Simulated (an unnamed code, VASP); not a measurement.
# What r²SCAN cost for Au18

The system is an interface cell of composition Au18. A relaxation of the atoms and part of the cell at the r²SCAN+rVV10 level (18 atoms, 8×8×3 k mesh) needed 95 s in the unnamed code, on one NVIDIA H100 GPU and 2 threads of an AMD EPYC 7R13 (Zen 3).

Starting cell: 18 atoms, edges of 4.100, 5.022 and 18.819 Å, angles of 90°, 90° and 114.1°. Relaxation of the atoms and part of the cell, computed with the unnamed code. Settings: plane waves to 500 eV with PAW (an earlier set); an 8×8×3 k mesh; no spin polarisation. r²SCAN+rVV10 took 95 s on one NVIDIA H100 GPU and 2 threads of an AMD EPYC 7R13 (Zen 3). Result: no gap.

Another structure of this composition: 18 atoms, edges of 2.940, 2.940 and 43.110 Å, angles of 90°, 90° and 120°. Single point with forces and stress, run with VASP 6.6.1. Settings: plane waves to 400 eV with PAW (Au); an 18×18×2 k mesh; no spin polarisation; PBE, with 1 MPI rank on an AMD EPYC (Zen 5). Result: no gap.

Each time is the wall time of a single run on a host shared with other jobs, which makes it rough. Other jobs may have used the GPU too. The unnamed code was a development build of December 2026, and later builds may differ in speed. The results hold for the settings shown, and need not be converged.
